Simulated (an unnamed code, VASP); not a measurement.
Hf2Ge3: results and run times by method

The system is a crystal of composition Hf2Ge3. A run at the r²SCAN level (5 atoms, 8×8×6 k mesh) took 37 s in the unnamed code, on 1 thread of an Intel Xeon 6975P-C (Granite Rapids).

Starting cell: 5 atoms, space group Pmmm, edges of 3.734, 3.847 and 6.601 Å, angles of 90°, 18.96 Å³ per atom. Relaxation of cell and atoms, run with VASP 6.6.1. Settings: plane waves to 500 eV with PAW (Ge_d, Hf_pv); an 8×8×6 k mesh; no spin polarisation; PBE. Result: relaxed volume 18.87 Å³/atom, no gap.

Another cell: 5 atoms, space group Pmmm, edges of 3.710, 3.836 and 6.645 Å, angles of 90°, 18.92 Å³ per atom. Single point with forces and stress, run with the unnamed code. Settings: plane waves to 500 eV with PAW; an 8×8×6 k mesh; no spin polarisation. r²SCAN took 37 s on 1 thread of an Intel Xeon 6975P-C (Granite Rapids). Result: no gap, pressure −2.4 GPa, largest force 0.112 eV/Å.

The r²SCAN run was launched with:
    dft run input.yaml --threads 1 --pin off --max-ram 2560MiB --backend cpu --events-out ev --progress --plain --runs-dir out

Times are wall-clock times, each measured once on a host shared with other jobs, which makes it rough. The times of the unnamed code are those of a development build of December 2026. Results belong to these settings; their convergence is not shown here.
